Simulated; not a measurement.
What r²SCAN and PBE0 cost for ZnAlSiH3F

ZnAlSiH3F has 7 atoms, and is taken here with a charge of +1 and with spin multiplicity 3, which need not be its ground state. A run at the PBE0/def2-TZVPD level (204 basis functions) finished in 54 s, on 1 thread of an Intel Xeon at 2.5 GHz (Skylake/Cascade Lake).

Neighbour distances: Zn–Al 2.61 Å, Al–Si 2.46 Å, Al–F 1.67 Å, Si–H 1.50 Å. Single point, computed with an electronic-structure code. Settings: def2-TZVPD (204 functions); unrestricted. PBE0 took 54 s on 1 thread of an Intel Xeon at 2.5 GHz (Skylake/Cascade Lake). Result: energy −2412.15195 hartree.

Another geometry was used too. Neighbour distances: Zn–Al 2.66 Å, Al–Si 2.45 Å, Al–F 1.65 Å, Si–H 1.48 Å. Single point, computed with an electronic-structure code. Settings: def2-SVP (96 functions); unrestricted; no search from other starts. r²SCAN-D4 took 11 s on 1 thread of an Intel Xeon at 2.5 GHz (Skylake/Cascade Lake). Result: energy −2412.05120 hartree.

The PBE0/def2-TZVPD run was launched with:
    dft run input.yaml --threads 1 --pin off --max-ram 2610MiB --events-out events.jsonl --progress --plain --runs-dir runs

Times are wall-clock times, each measured once on a host shared with other jobs, which makes it rough. The program was a development build of December 2026, and later builds may differ in speed. Unless noted, its times include a search for a lower state from other starts. Results belong to these settings; their convergence is not shown here.
